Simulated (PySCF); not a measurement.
# SiPH5 at 11 levels of theory: results, times and hardware

SiPH5 (SMILES [SiH3]P) has 7 atoms, and is taken here as neutral and with spin multiplicity 3, which need not be its ground state. A run at the CCSDT/STO-3G level (23 basis functions) needed 2.1 s in PySCF, on 1 thread of an Intel Xeon 6975P-C (Granite Rapids). Every run below took under ten seconds.

Neighbour distances: Si–P 2.23 Å, P–H 1.38 Å, Si–H 1.46 Å. Single points, run with PySCF 2.14.0. Settings: STO-3G (23 functions); unrestricted. Each one ran with 1 thread of an Intel Xeon 6975P-C (Granite Rapids).

| Method | Energy (hartree) | Correlation energy (hartree) | Dipole (D) | Wall time | Notes |
| --- | --- | --- | --- | --- | --- |
| PBE | −625.96951 | – | 2.29 | 4.8 s |  |
| SVWN5 | −623.77258 | – | 2.20 | 2.3 s |  |
| r²SCAN | −626.27127 | – | 2.51 | 7.2 s |  |
| B3LYP | −626.32850 | – | 2.43 | 5.7 s |  |
| M06-2X | −626.33025 | – | 2.63 | 7.2 s |  |
| PBE0 | −626.06944 | – | 2.50 | 6.0 s |  |
| B2PLYP | −625.99846 | – | – | 4.8 s | 10 frozen orbitals |
| MP2 | −625.19293 | −0.06380 | – | 0.52 s | 10 frozen orbitals |
| CISD | −625.22152 | −0.09238 | – | 0.48 s | 10 frozen orbitals |
| CCSD(T) | −625.22736 | −0.09822 | – | 0.54 s | 10 frozen orbitals |
| CCSDT | −625.22774 | −0.09860 | – | 2.1 s | 10 frozen orbitals |

With matching settings and hardware, r²SCAN took about 1.5 times as long as PBE, PBE0 about 1.2 times and B2PLYP about as long. No ratio to PBE is drawn for some of the others, because of a very short run. CCSDT lies 0.38 millihartree below CCSD(T).

The CCSDT run was launched with `OMP_NUM_THREADS=1 python calc.py`.

Each time is the wall time of a single run on a shared host, where other jobs can slow it. Results belong to these settings; their convergence is not shown here.
